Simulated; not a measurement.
How long does CCSD(T) take for MoHS2OF?

MoHS2OF (SMILES [OH][Mo]([F])(=[S])=[S]) has 6 atoms, and is taken here as neutral and with spin multiplicity 1. A run at the CCSD(T)/def2-TZVPP level (216 basis functions) needed 2.9 min, on 4 threads of an Arm Neoverse V1. Every run below took under five minutes.

Neighbour distances: Mo–S 2.09 Å, Mo–F 1.84 Å, Mo–O 1.85 Å, O–H 0.96 Å. Single points, computed with an electronic-structure code. Settings: core potential. Hardware for each run: 4 threads of an Arm Neoverse V1.

Method     Basis                       Energy (hartree)  Correlation energy (hartree)  HOMO–LUMO gap (eV)  Dipole (D)  Wall time  Notes
LDA        def2-TZVPP (216 functions)  −1036.57464       –                             2.46                –           1.4 s
BLYP-D4    def2-TZVPP (216 functions)  −1040.56488       –                             2.44                –           2.4 s
B97M-V     def2-TZVPP (216 functions)  −1040.30757       –                             2.82                –           9.0 s
r²SCAN-D4  def2-TZVPP (216 functions)  −1040.48603       –                             2.72                2.39        6.5 s      also forces
HSE06-D4   def2-TZVPP (216 functions)  −1040.07091       –                             3.44                –           3.6 s
PBE0-D4    def2-TZVPP (216 functions)  −1040.09255       –                             4.20                –           3.3 s
ωB97X-V    def2-TZVPP (216 functions)  −1040.30381       –                             8.29                –           9.0 s
B2PLYP     def2-TZVPP (216 functions)  −1040.13693       –                             –                   –           6.0 s      12 frozen orbitals
MP2        def2-QZVPP (365 functions)  −1039.29919       −1.58888                      –                   –           19 s       12 frozen orbitals
RPA@PBE    def2-TZVPP (216 functions)  −1039.67464       −2.08842                      –                   –           5.5 s      12 frozen orbitals
CCSD(T)    def2-TZVPP (216 functions)  −1039.16049       −1.48562                      –                   –           2.9 min    12 frozen orbitals

At the same numerical settings on the same kind of machine, B2PLYP/def2-TZVPP took about 4.5 times as long as LDA/def2-TZVPP, RPA@PBE/def2-TZVPP about 4.1 times and CCSD(T)/def2-TZVPP about 130 times. No ratio to LDA/def2-TZVPP is drawn for r²SCAN-D4/def2-TZVPP or MP2/def2-QZVPP, since the runs differ in settings.

Neighbour distances: Mo–S 2.09 Å, Mo–F 1.84 Å, Mo–O 1.85 Å, O–H 0.96 Å. Single points, run with an electronic-structure code. Hardware for each run: 1 thread of an Intel Xeon 6975P-C (Granite Rapids).

Method         Basis                      Energy (hartree)  HOMO–LUMO gap (eV)  Dipole (D)  Wall time  Notes
BLYP           def2-SVPD (142 functions)  −1040.04776       2.41                2.25        12 s       core potential; also forces
MRCISD+Q(4,4)  STO-3G (56 functions)      −4895.26012       –                   –           5.7 s      frozen core

No ratio is drawn from the two times, since the runs differ in settings.

The CCSD(T)/def2-TZVPP run was launched with:
    dft run in.yaml --threads 4 --pin off --events-out ev --progress --plain --max-ram 10444MiB

Times are wall-clock times, each measured once on a shared host, where other jobs can slow it. The program was a development build of December 2026, and later builds may differ in speed. Unless noted, its times include a search for a lower state from other starts. Results belong to these settings; their convergence is not shown here.
